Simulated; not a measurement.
# What PBE and PBE-QIDH cost for C18H15O3P

C18H15O3P has 37 atoms, and is taken here with a charge of +1 and with spin multiplicity 2. A run at the PBE-QIDH/def2-TZVP level (778 basis functions) needed 14 s, on one NVIDIA H100 GPU and 2 threads of an AMD EPYC 7R13 (Zen 3), building on an earlier run. Every run below took under a minute.

Neighbour distances include: P–O 1.49 to 1.64 Å, C–P 1.79 Å, C–C 1.39 to 1.48 Å, O–H 0.97 Å. Single points, computed with an electronic-structure code. Settings: def2-TZVP (778 functions); unrestricted; no search from other starts; density fitting. Each one ran with one NVIDIA H100 GPU and 2 threads of an AMD EPYC 7R13 (Zen 3).

| Method | Energy (hartree) | Wall time | Notes |
| --- | --- | --- | --- |
| PBE-D4 | −1260.94759 | 9.6 s | started from an earlier run |
| PBE0-D4 | −1261.01834 | 11 s |  |
| PBE-QIDH | −1260.71614 | 14 s | 26 frozen orbitals; started from an earlier run |

No ratio to PBE-D4 is drawn for PBE0-D4 or PBE-QIDH, because of different settings or a start from an earlier run. ⟨S²⟩ of the unrestricted determinant reaches 0.97, against 0.75 for a pure spin state.

The starting geometry is the same as above. Geometry optimisation, computed with an electronic-structure code. Settings: def2-SVP (387 functions); unrestricted; no search from other starts. r²SCAN-D4 took 53 s on one NVIDIA H100 GPU and 2 threads of an AMD EPYC 7R13 (Zen 3). Result: energy −1260.50084 hartree.

The PBE-QIDH/def2-TZVP run was launched with `dft run in.yaml --threads 2 --pin off --events-out ev --progress --plain --max-ram 32768MiB --backend cuda --devices 0, --max-vram 18GiB`.

Times are wall-clock times, each measured once on a host shared with other jobs, which makes it rough. Other jobs may have used the GPU too. The times of the program are those of a development build of December 2026. The results hold for the settings shown, and need not be converged.
